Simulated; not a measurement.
# The cost of calculations on CH4GeO2S

CH4GeO2S (SMILES OC(=S)[O][GeH3]) has 9 atoms, and is taken here as neutral and with spin multiplicity 1. A run at the CCSD(T)/def2-TZVPP level (239 basis functions) finished in 3.4 min, on 4 threads of an Arm Neoverse V1. Every run below took under five minutes.

Neighbour distances include: Ge–O 1.83 Å, C–S 1.63 Å, C–O 1.30 to 1.34 Å, Ge–H 1.53 Å. Single points, run with an electronic-structure code. Each one ran with 4 threads of an Arm Neoverse V1.

| Method | Basis | Energy (hartree) | Correlation energy (hartree) | HOMO–LUMO gap (eV) | Dipole (D) | Wall time | Notes |
| --- | --- | --- | --- | --- | --- | --- | --- |
| PBE-D4 | def2-TZVPP (239 functions) | −2665.58262 | – | 3.73 | 4.06 | 2.6 s | also forces |
| r²SCAN-D4 | def2-TZVPP (239 functions) | −2666.13954 | – | 4.15 | 4.23 | 5.0 s | also forces |
| B3LYP-D4 | def2-TZVPP (239 functions) | −2666.34249 | – | 5.41 | 4.15 | 4.9 s | also forces |
| PBE0-D4 | def2-TZVPP (239 functions) | −2665.66467 | – | 5.89 | – | 3.5 s |  |
| ωB97X-V | def2-TZVPP (239 functions) | −2665.95154 | – | 10.47 | – | 8.5 s |  |
| B2PLYP | def2-TZVPP (239 functions) | −2665.64098 | – | – | – | 6.5 s | 17 frozen orbitals |
| MP2 | def2-QZVPP (450 functions) | −2664.37495 | −1.38079 | – | – | 24 s | 17 frozen orbitals |
| CCSD(T) | def2-TZVPP (239 functions) | −2664.05569 | −1.12388 | – | – | 3.4 min | 17 frozen orbitals |

On like hardware and at like settings, r²SCAN-D4/def2-TZVPP took about 2.0 times as long as PBE-D4/def2-TZVPP, and B3LYP-D4/def2-TZVPP about 1.9 times. No ratio to PBE-D4/def2-TZVPP is drawn for the other higher levels, since the runs differ in settings.

The CCSD(T)/def2-TZVPP run was launched with `dft run in.yaml --threads 4 --pin off --events-out ev --progress --plain --max-ram 10444MiB`.

Times are wall-clock times, each measured once on a shared host, where other jobs can slow it. The times of the program are those of a development build of December 2026. Unless noted, its times include a search for a lower state from other starts. The results hold for the settings shown, and need not be converged.
